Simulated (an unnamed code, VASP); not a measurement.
# The cost of calculations on Cd16AsS15

The system is a supercell of composition Cd16AsS15 with a charge of −1 per cell. A run at the HSE06 level (32 atoms, 1×1×1 shifted k mesh) needed 12 s in the unnamed code, on one NVIDIA H100 GPU and 4 threads of an AMD EPYC 7R13 (Zen 3).

Cell: 32 atoms, edges of 8.247, 8.247 and 13.421 Å, angles of 90°, 90° and 120°, 24.70 Å³ per atom. Single points with forces, populations and analysis of states, run with the unnamed code. Settings: a 1×1×1 shifted k mesh; no spin polarisation; symmetry off.

| Method | Basis | Gap (eV) | Largest force (eV/Å) | Wall time | Hardware |
| --- | --- | --- | --- | --- | --- |
| r²SCAN | PAW, 500 eV | 2.90 | 0.049 | 35 s | 4 threads, AMD EPYC 7R13 (Zen 3) |
| HSE06 | PAW, 420 eV | – | 0.040 | 12 s | 1 × NVIDIA H100 + 4 threads, AMD EPYC 7R13 (Zen 3) |

No ratio is drawn from the two times, since the runs differ in hardware and settings. At one k point in this cell, the results of HSE06 may be off.

Another structure of this composition: 32 atoms, edges of 8.300, 8.300 and 13.474 Å, angles of 90°, 90° and 120°, 25.12 Å³ per atom. Single point with forces and stress, run with VASP 6.6.1. Settings: plane waves to 520 eV with PAW (As, Cd, S); a 3×3×2 k mesh; no spin polarisation. PBE result: largest force 0.020 eV/Å.

The HSE06 run was launched with `dft run in.yaml --threads 4 --pin off --max-ram 38950MiB --runs-dir r --events-out ev --progress --plain --backend cuda --devices 0, --max-vram 37GiB`.

Each time is the wall time of a single run on a host shared with other jobs, which makes it rough. Other jobs may have used the GPU too. The unnamed code was a development build of December 2026, and later builds may differ in speed. Gaps lie between the cell's highest filled and lowest empty level on the k mesh. The 1×1×1 mesh is coarse, and a denser one would cost more. Results belong to these settings; their convergence is not shown here.
